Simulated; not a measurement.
What PBE and MP2 cost for Sn2H10O9

Sn2H10O9 has 21 atoms, and is taken here as neutral and with spin multiplicity 1. A run at the MP2/def2-SVP level (228 basis functions) finished in 9.0 s, on 4 threads of an Arm Neoverse V2, building on an earlier run. Every run below took under a minute.

Neighbour distances: Sn–Sn 3.38 Å, Sn–O 2.01 to 2.28 Å, O–H 0.98 to 1.03 Å. Single points, computed with an electronic-structure code. Hardware for each run: 4 threads of an Arm Neoverse V2.

Method      Basis                      Energy (hartree)  Correlation energy (hartree)  HOMO–LUMO gap (eV)  Dipole (D)  Wall time  Notes
PBE-D4      def2-TZVP (439 functions)  −1111.46784       –                             3.54                –           11 s       no search from other starts; core potential; started from an earlier run
revPBE-D4   def2-TZVP (439 functions)  −1112.07153       –                             3.59                –           11 s       no search from other starts; core potential; started from an earlier run
r²SCAN-D4   def2-TZVP (439 functions)  −1112.00899       –                             4.15                –           20 s       no search from other starts; core potential; started from an earlier run
HF          STO-3G (109 functions)     −12597.10983      –                             15.26               –           2.3 s      no search from other starts
HSE06       def2-SVP (228 functions)   −1110.51563       –                             –                   –           8.5 s      density fitting; core potential
PBE0-D4     def2-TZVP (439 functions)  −1111.45170       –                             6.19                2.45        41 s       no search from other starts; core potential; started from an earlier run; also forces
r²SCAN0-D4  def2-TZVP (439 functions)  −1111.82282       –                             6.62                –           36 s       no search from other starts; core potential; started from an earlier run
MP2         def2-SVP (228 functions)   −1107.85951       −2.00192                      –                   –           9.0 s      17 frozen orbitals; no search from other starts; core potential; started from an earlier run

No ratio to PBE-D4/def2-TZVP is drawn for the higher levels, because of different settings or a start from an earlier run.

The MP2/def2-SVP run was launched with:
    dft run in.yaml --threads 4 --pin off --events-out ev --progress --plain --max-ram 6963MiB

Times are wall-clock times, each measured once on a host shared with other jobs, which makes it rough. The times of the program are those of a development build of December 2026. Unless noted, its times include a search for a lower state from other starts. The results hold for the settings shown, and need not be converged.
